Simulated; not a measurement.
# What PBE and PBE0 cost for BiTe2

BiTe2 has 3 atoms, and is taken here with a charge of −1 and with spin multiplicity 1. A run at the PBE0-D4/def2-TZVPD level (174 basis functions) needed 3.2 s, on 4 threads of an Arm Neoverse V1, building on an earlier run. Every run below took under ten seconds.

Neighbour distances: Bi–Te 2.87 Å, Te–Te 2.83 Å. Single points, computed with an electronic-structure code. Settings: def2-TZVPD (174 functions); no search from other starts; core potential; started from an earlier run. Each run used 4 threads of an Arm Neoverse V1.

| Method | Energy (hartree) | HOMO–LUMO gap (eV) | Wall time |
| --- | --- | --- | --- |
| PBE-D4 | −750.85408 | 0.21 | 2.0 s |
| r²SCAN-D4 | −751.13743 | 0.46 | 3.8 s |
| PBE0-D4 | −750.85950 | 1.72 | 3.2 s |

No ratio to PBE-D4 is drawn for r²SCAN-D4 or PBE0-D4, because of a start from an earlier run. The highest filled level lies above zero in at least one run, where the extra charge is then held only by the finite basis.

The PBE0-D4 run was launched with `dft run in.yaml --threads 4 --pin off --events-out ev --progress --plain --max-ram 3916MiB`.

Times are wall-clock times, each measured once on a shared host, where other jobs can slow it. The program was a development build of December 2026, and later builds may differ in speed. Results belong to these settings; their convergence is not shown here.
